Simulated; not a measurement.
# What PBE and CCSD(T) cost for AlHSO

AlHSO has 4 atoms, and is taken here as neutral and with spin multiplicity 1. A run at the CCSD(T)/def2-TZVPP level (129 basis functions) needed 2.0 s, on 4 threads of an Arm Neoverse V1. Every run below took under ten seconds.

Neighbour distances: Al–S 2.00 Å, Al–O 1.67 Å, O–H 0.95 Å. The geometry need not be a minimum. Single points, computed with an electronic-structure code. Hardware for each run: 4 threads of an Arm Neoverse V1.

| Method | Basis | Energy (hartree) | Correlation energy (hartree) | HOMO–LUMO gap (eV) | Wall time | Notes |
| --- | --- | --- | --- | --- | --- | --- |
| LDA | def2-TZVPP (129 functions) | −713.62493 | – | – | 0.45 s |  |
| PBE-D4 | def2-TZVPP (129 functions) | −716.19778 | – | – | 0.60 s |  |
| B97M-V | def2-TZVPP (129 functions) | −716.39597 | – | – | 2.5 s |  |
| r²SCAN-D4 | def2-TZVPP (129 functions) | −716.49107 | – | – | 1.6 s |  |
| B3LYP-D4 | def2-TZVPP (129 functions) | −716.62373 | – | – | 0.80 s |  |
| PBE0-D4 | def2-TZVPP (129 functions) | −716.24722 | – | 4.91 | 0.80 s |  |
| ωB97M-V | def2-TZVPP (129 functions) | −716.52453 | – | – | 2.6 s |  |
| B2PLYP | def2-TZVPP (129 functions) | −716.29410 | – | – | 1.2 s | 11 frozen orbitals |
| MP2 | def2-QZVPP (227 functions) | −715.56795 | −0.51663 | – | 2.5 s | 11 frozen orbitals |
| RPA@PBE | def2-TZVPP (129 functions) | −715.75028 | −0.75735 | – | 1.4 s | 11 frozen orbitals |
| CCSD(T) | def2-TZVPP (129 functions) | −715.54397 | −0.51406 | – | 2.0 s | 11 frozen orbitals |

At the same numerical settings on the same kind of machine, B2PLYP/def2-TZVPP took about 0.50 times as long as B97M-V/def2-TZVPP, RPA@PBE/def2-TZVPP about 0.56 times and CCSD(T)/def2-TZVPP about 0.80 times. A ratio under one can come from fewer iterations or a quieter host. No ratio to B97M-V/def2-TZVPP is drawn for B3LYP-D4/def2-TZVPP, PBE0-D4/def2-TZVPP or MP2/def2-QZVPP, because of different settings or a very short run.

The CCSD(T)/def2-TZVPP run was launched with `dft run in.yaml --threads 4 --pin off --events-out ev --progress --plain --max-ram 9574MiB`.

Times are wall-clock times, each measured once on a host shared with other jobs, which makes it rough. The program was a development build of December 2026, and later builds may differ in speed. Unless noted, its times include a search for a lower state from other starts. The results hold for the settings shown, and need not be converged.
